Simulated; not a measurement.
# What PBE and HSE06 cost for In15HO24

The system is a supercell of composition In15HO24. A run at the HSE06 level (40 atoms, 1×1×1 shifted k mesh) needed 8.6 min, on 8 threads of an Intel Xeon Platinum 8488C (Sapphire Rapids), building on an earlier run. Every run below took under ten minutes.

Cell: 40 atoms, edges of 8.910 Å, angles of 109.5°, 13.61 Å³ per atom. Single points with forces, computed with an electronic-structure code. Settings: a 1×1×1 shifted k mesh; spin-polarised; total moment held. Hardware for each run: 8 threads of an Intel Xeon Platinum 8488C (Sapphire Rapids).

| Method | Basis | Gap (eV) | Largest force (eV/Å) | Net moment (μB) | Wall time | Notes |
| --- | --- | --- | --- | --- | --- | --- |
| LDA | PAW (an earlier set), 420 eV | 0.05 | 0.590 | 2.00 | 9.4 s |  |
| PBE | PAW (an earlier set), 550 eV | 0.06 | 0.032 | 2.00 | 10 s |  |
| r²SCAN | PAW (an earlier set), 500 eV | 0.09 | 0.404 | 2.00 | 15 s |  |
| HSE06 | PAW (an earlier set), 420 eV | 0.61 | 1.346 | 2.00 | 8.6 min | started from an earlier run; also populations, field gradients and analysis of states |

No ratio to PBE is drawn for r²SCAN or HSE06, since the runs differ in settings. The gap is 0.56 eV wider with HSE06 than with LDA. At one k point in this cell, the results of HSE06 may be off.

The HSE06 run was launched with `dft run input.yaml --threads 8 --pin off --max-ram 19783MiB --backend cpu --events-out ev --progress --plain --runs-dir out`.

Times are wall-clock times, each measured once on a host shared with other jobs, which makes it rough. The program was a development build of December 2026, and later builds may differ in speed. With spin, its times can include a search for a lower state. Gaps lie between the cell's highest filled and lowest empty level on the k mesh. The 1×1×1 mesh is coarse, and a denser one would cost more. Results belong to these settings; their convergence is not shown here.
